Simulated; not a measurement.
# What HF and r²SCAN cost for C4H4Cl2

C4H4Cl2 (SMILES C=C1C(Cl)C1Cl) has 10 atoms, and is taken here as neutral and with spin multiplicity 1. A run at the r²SCAN-D4/def2-SVP level (112 basis functions) took 1.8 s, on 2 threads of an Intel Xeon at 2.7 GHz.

Neighbour distances: C–Cl 1.76 Å, C–C 1.31 to 1.52 Å, C–H 1.08 Å. Single points, run with an electronic-structure code. Hardware for each run: 2 threads of an Intel Xeon at 2.7 GHz.

| Method | Basis | Energy (hartree) | Wall time | Notes |
| --- | --- | --- | --- | --- |
| r²SCAN-D4 | def2-SVP (112 functions) | −1074.59838 | 1.8 s | no search from other starts |
| HF | STO-3G (42 functions) | −1061.00391 | 0.36 s |  |

No cost ratio is given, since the runs differ in settings.

The r²SCAN-D4/def2-SVP run was launched with `dft run input.yaml --threads 2 --pin off --max-ram 4350MiB --events-out events.jsonl --progress --plain --runs-dir runs`.

Each time is the wall time of a single run on a host shared with other jobs, which makes it rough. The program was a development build of December 2026, and later builds may differ in speed. Unless noted, its times include a search for a lower state from other starts. The results hold for the settings shown, and need not be converged.
